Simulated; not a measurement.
# How long does r²SCAN take for CH2Ge2O?

CH2Ge2O (SMILES [O]1[CH]2[GeH]=[Ge]12) has 6 atoms, and is taken here as neutral and with spin multiplicity 1. A run at the r²SCAN-D4/def2-SVP level (102 basis functions) finished in 7.2 s, on 1 thread of an AMD EPYC (Zen 3). Every run below took under ten seconds.

Neighbour distances include: Ge–Ge 2.68 Å, Ge–O 1.78 Å, Ge–C 1.91 to 2.11 Å, C–O 1.38 Å. Single points, computed with an electronic-structure code. Each run used 1 thread of an AMD EPYC (Zen 3).

| Method | Basis | Energy (hartree) | HOMO–LUMO gap (eV) | Wall time | Notes |
| --- | --- | --- | --- | --- | --- |
| r²SCAN-D4 | def2-SVP (102 functions) | −4267.80668 | 2.74 | 7.2 s | no search from other starts |
| HF | STO-3G (48 functions) | −4215.80304 | – | 1.5 s |  |

No cost ratio is given, since the runs differ in settings.

The r²SCAN-D4/def2-SVP run was launched with `dft run input.yaml --threads 1 --pin off --max-ram 2610MiB --events-out events.jsonl --progress --plain --runs-dir runs`.

Times are wall-clock times, each measured once on a shared host, where other jobs can slow it. The program was a development build of December 2026, and later builds may differ in speed. Unless noted, its times include a search for a lower state from other starts. Results belong to these settings; their convergence is not shown here.
